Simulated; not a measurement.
# How long does HSE06 take for Ge63P?

The system is a supercell of composition Ge63P with a charge of +1 per cell. A run at the HSE06 level (64 atoms, 1×1×1 shifted k mesh) finished in 60 s, on one NVIDIA GB300 GPU and 8 threads of an Arm Neoverse V2. Every run below took under five minutes.

Cell: 64 atoms, edges of 11.351 Å, angles of 90°, 22.85 Å³ per atom. Single points with forces, populations and analysis of states, run with an electronic-structure code. Settings: a 1×1×1 shifted k mesh; no spin polarisation; symmetry off. Each run used one NVIDIA GB300 GPU and 8 threads of an Arm Neoverse V2.
- r²SCAN (plane waves to 500 eV with PAW): 7.9 s; gap 0.86 eV, largest force 0.044 eV/Å
- HSE06 (plane waves to 420 eV with PAW): 60 s; largest force 0.019 eV/Å

No ratio is drawn from the two times, since the runs differ in settings. At one k point in this cell, the results of HSE06 may be off.

The HSE06 run was launched with `dft run in.yaml --threads 8 --pin off --max-ram 118750MiB --runs-dir r --events-out ev --progress --plain --backend cuda --devices 0,`.

Each time is the wall time of a single run on a shared host, where other jobs can slow it. Other jobs may have used the GPU too. The times of the program are those of a development build of December 2026. Gaps lie between the cell's highest filled and lowest empty level on the k mesh. Results belong to these settings; their convergence is not shown here.
